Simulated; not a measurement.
# HfI2F2: results and run times by method

HfI2F2 (SMILES [F][Hf]([F])([I])[I]) has 5 atoms, and is taken here as neutral and with spin multiplicity 1. A run at the CCSD(T)/def2-TZVPP level (218 basis functions) finished in 3.6 min, on 4 threads of an Intel Xeon at 2.5 GHz. Every run below took under five minutes.

Neighbour distances: Hf–I 2.70 Å, Hf–F 1.88 Å. Single points, computed with an electronic-structure code. Settings: core potential. Each run used 4 threads of an Intel Xeon at 2.5 GHz.

| Method | Basis | Energy (hartree) | Correlation energy (hartree) | HOMO–LUMO gap (eV) | Dipole (D) | Wall time | Notes |
| --- | --- | --- | --- | --- | --- | --- | --- |
| LDA | def2-TZVPP (218 functions) | −841.33889 | – | 4.06 | – | 7.0 s |  |
| revPBE-D4 | def2-TZVPP (218 functions) | −843.61023 | – | 4.16 | – | 9.5 s |  |
| B97M-V | def2-TZVPP (218 functions) | −843.44425 | – | 4.64 | – | 23 s |  |
| r²SCAN-D4 | def2-TZVPP (218 functions) | −843.72188 | – | 4.59 | 0.35 | 16 s | also forces |
| HSE06-D4 | def2-TZVPP (218 functions) | −843.35597 | – | 5.20 | – | 16 s |  |
| PBE0-D4 | def2-TZVPP (218 functions) | −843.36808 | – | 5.95 | – | 17 s |  |
| r²SCAN0-D4 | def2-TZVPP (218 functions) | −843.59696 | – | 6.25 | – | 17 s |  |
| PBE-QIDH | def2-TZVPP (218 functions) | −842.95881 | – | – | – | 26 s | 10 frozen orbitals |
| MP2 | def2-QZVPP (359 functions) | −842.36293 | −2.24470 | – | – | 51 s | 10 frozen orbitals |
| RPA@PBE | def2-TZVPP (218 functions) | −842.43816 | −2.41374 | – | – | 17 s | 10 frozen orbitals |
| CCSD(T) | def2-TZVPP (218 functions) | −841.89195 | −1.78618 | – | – | 3.6 min | 10 frozen orbitals |

With matching settings and hardware, PBE-QIDH/def2-TZVPP took about 1.1 times as long as B97M-V/def2-TZVPP, RPA@PBE/def2-TZVPP about 0.76 times and CCSD(T)/def2-TZVPP about 9.7 times. A ratio under one can come from fewer iterations or a quieter host. No ratio to B97M-V/def2-TZVPP is drawn for HSE06-D4/def2-TZVPP, PBE0-D4/def2-TZVPP or MP2/def2-QZVPP, because of different settings or possibly different loads on the hosts.

The CCSD(T)/def2-TZVPP run was launched with `dft run in.yaml --threads 4 --pin off --events-out ev --progress --plain --max-ram 10444MiB`.

Each time is the wall time of a single run on a shared host, where other jobs can slow it. The program was a development build of December 2026, and later builds may differ in speed. Unless noted, its times include a search for a lower state from other starts. The results hold for the settings shown, and need not be converged.
